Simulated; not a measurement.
# C2H6AlNO: results and run times by method

C2H6AlNO (SMILES CC(O)=[N][AlH2]) has 11 atoms, and is taken here as neutral and with spin multiplicity 1. A run at the CCSD(T)/def2-TZVPP level (250 basis functions) finished in 2.3 min, on 4 threads of an Arm Neoverse V1. Every run below took under five minutes.

Neighbour distances include: Al–N 1.74 Å, C–O 1.35 Å, C–N 1.25 Å, C–C 1.50 Å. Single points, run with an electronic-structure code. Each run used 4 threads of an Arm Neoverse V1.

| Method | Basis | Energy (hartree) | Correlation energy (hartree) | HOMO–LUMO gap (eV) | Dipole (D) | Wall time | Notes |
| --- | --- | --- | --- | --- | --- | --- | --- |
| PBE-D4 | def2-TZVPP (250 functions) | −451.95987 | – | 4.42 | 1.30 | 2.5 s | also forces |
| r²SCAN-D4 | def2-TZVPP (250 functions) | −452.20258 | – | 4.99 | 1.32 | 5.5 s | also forces |
| B3LYP-D4 | def2-TZVPP (250 functions) | −452.38587 | – | 6.01 | 1.14 | 4.2 s | also forces |
| PBE0-D4 | def2-TZVPP (250 functions) | −451.99162 | – | 6.44 | – | 2.7 s |  |
| ωB97X-V | def2-TZVPP (250 functions) | −452.23605 | – | 10.69 | – | 7.5 s |  |
| B2PLYP | def2-TZVPP (250 functions) | −452.06369 | – | – | – | 5.5 s | 9 frozen orbitals |
| MP2 | def2-QZVPP (478 functions) | −451.50530 | −0.90928 | – | – | 22 s | 9 frozen orbitals |
| CCSD(T) | def2-TZVPP (250 functions) | −451.49710 | −0.91786 | – | – | 2.3 min | 9 frozen orbitals |

At the same numerical settings on the same kind of machine, r²SCAN-D4/def2-TZVPP took about 2.2 times as long as PBE-D4/def2-TZVPP, and B3LYP-D4/def2-TZVPP about 1.7 times. No ratio to PBE-D4/def2-TZVPP is drawn for the other higher levels, since the runs differ in settings.

The CCSD(T)/def2-TZVPP run was launched with `dft run in.yaml --threads 4 --pin off --events-out ev --progress --plain --max-ram 10444MiB`.

Each time is the wall time of a single run on a host shared with other jobs, which makes it rough. The times of the program are those of a development build of December 2026. Unless noted, its times include a search for a lower state from other starts. The results hold for the settings shown, and need not be converged.
